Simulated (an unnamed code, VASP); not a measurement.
# How long does G₀W₀@PBE take for CdI2?

The system is a crystal of composition CdI2. A run at the G₀W₀@PBE level (3 atoms, 6×6×4 k mesh) took 4.8 min in the unnamed code, on one NVIDIA H100 GPU and 2 threads of an AMD EPYC 7R13 (Zen 3).

Cell: 3 atoms, space group P-3m1, edges of 4.249, 4.249 and 6.884 Å, angles of 90°, 90° and 120°, 35.87 Å³ per atom. Single points, computed with the unnamed code. Settings: no spin polarisation.

| Method | Basis | k mesh | Gap (eV) | Pressure (GPa) | Largest force (eV/Å) | Wall time | Hardware | Notes |
| --- | --- | --- | --- | --- | --- | --- | --- | --- |
| PBE | PAW, 420 eV | 12×12×4 | 2.37 | 1.6 | 0.072 | 6.5 s | 2 threads, AMD EPYC 7R13 (Zen 3) | also forces, stress and bands on a path |
| r²SCAN | PAW, 500 eV | 12×12×4 | 2.82 | 0.8 | 0.002 | 12 s | 2 threads, AMD EPYC 7R13 (Zen 3) | also forces, stress and bands on a path |
| HSE06 | PAW, 420 eV | 6×6×4 | 3.34 | 0.8 | 0.076 | 58 s | 1 × NVIDIA H100 + 2 threads, AMD EPYC 7R13 (Zen 3) | also forces, stress and bands on a path |
| PBE0 | PAW, 420 eV | 6×6×4 | 4.03 | 0.7 | 0.083 | 53 s | 1 × NVIDIA H100 + 2 threads, AMD EPYC 7R13 (Zen 3) | also forces, stress, bands on a path and fields on a grid |
| G₀W₀@HSE06 | PAW, 420 eV | 6×6×4 | 4.11 | – | – | 5.4 min | 1 × NVIDIA H100 + 2 threads, AMD EPYC 7R13 (Zen 3) | 797 empty bands; screening to 220 eV; contour deformation |
| G₀W₀@PBE | PAW, 420 eV | 6×6×4 | 3.61 | – | – | 4.8 min | 1 × NVIDIA H100 + 2 threads, AMD EPYC 7R13 (Zen 3) | 1464 empty bands; screening to 300 eV; contour deformation |
| G₀W₀@PBE0 | PAW, 420 eV | 6×6×4 | 4.31 | – | – | 3.5 min | 1 × NVIDIA H100 + 2 threads, AMD EPYC 7R13 (Zen 3) | 797 empty bands; screening to 220 eV; contour deformation |

No ratio to PBE is drawn for the higher levels, since the runs differ in hardware or settings. The 4.11 eV of G₀W₀@HSE06 is a quasiparticle gap; its starting point has 3.34 eV.

Starting cell: 18 atoms, space group P-3m1, edges of 4.241, 4.241 and 40.971 Å, angles of 90°, 90° and 120°, 35.45 Å³ per atom. Relaxation of cell and atoms, computed with the unnamed code. Settings: plane waves to 500 eV with PAW; a 6×6×1 k mesh; no spin polarisation. r²SCAN+rVV10 took 26 s on one NVIDIA H100 GPU and 2 threads of an AMD EPYC 7R13 (Zen 3). Result: relaxed volume 35.89 Å³/atom, gap 2.68 eV.

Another cell: 3 atoms, space group P-3m1, edges of 4.244, 4.244 and 6.859 Å, angles of 90°, 90° and 120°, 35.66 Å³ per atom. Single points, run with VASP 6.6.1. Settings: no spin polarisation.

| Method | Basis | k mesh | Gap (eV) | Pressure (GPa) | Largest force (eV/Å) | Hardware | Notes |
| --- | --- | --- | --- | --- | --- | --- | --- |
| PBE | PAW (Cd, I), 500 eV | 3×3×2 | 2.48 | 2.6 | 0.139 | 1 MPI rank, Intel Xeon Platinum 8488C (Sapphire Rapids) | also forces and stress |
| r²SCAN-D3(BJ) | PAW (Cd, I), 440 eV | 8×8×5 | 2.81 | 0.4 | 0.080 | 1 MPI rank, AMD EPYC 7R13 (Zen 3) | also forces, stress and field gradients |
| HSE06 | PAW (Cd, I), 400 eV | 5×5×3 | 3.40 | 0.9 | 0.011 | 1 × NVIDIA H100 + 1 MPI rank, AMD EPYC 7R13 (Zen 3) | also forces, stress and fields on a grid |
| G₀W₀@LDA | PAW (Cd_GW, I_GW), 500 eV | 4×4×2 | 3.44 | – | – | 4 MPI ranks, Intel Xeon Platinum 8559C (Emerald Rapids) | 332 bands; screening to 120 eV; PRECFOCK = Fast |

The 3.44 eV of G₀W₀@LDA is a quasiparticle gap; its starting point has 2.22 eV. r²SCAN-D3(BJ) and HSE06 include a first step with PBE.

Starting cell: 3 atoms, space group P-3m1, edges of 4.113, 4.113 and 6.654 Å, angles of 90°, 90° and 120°, 32.49 Å³ per atom. Relaxations of cell and atoms, run with VASP 6.6.1. Settings: plane waves to 500 eV with PAW (Cd, I); no spin polarisation.

| Method | k mesh | Relaxed volume (Å³/atom) | Gap (eV) | Hardware |
| --- | --- | --- | --- | --- |
| PBE | 6×6×3 | 40.13 | 2.43 | 1 MPI rank, Intel Xeon Platinum 8488C (Sapphire Rapids) |
| HSE06 | 3×3×2 | 39.68 | 3.50 | 1 MPI rank, Intel Xeon |

HSE06 includes a first relaxation with PBE.

Each step of the HSE06 (VASP, relaxation) run was launched with `mpirun -np 1 vasp_std > vasp.out`.

Each time is the wall time of a single run on a host shared with other jobs, which makes it rough. Other jobs may have used the GPU too. The unnamed code was a development build of December 2026, and later builds may differ in speed. Gaps are read on the k mesh, which can miss the band edges. The results hold for the settings shown, and need not be converged.
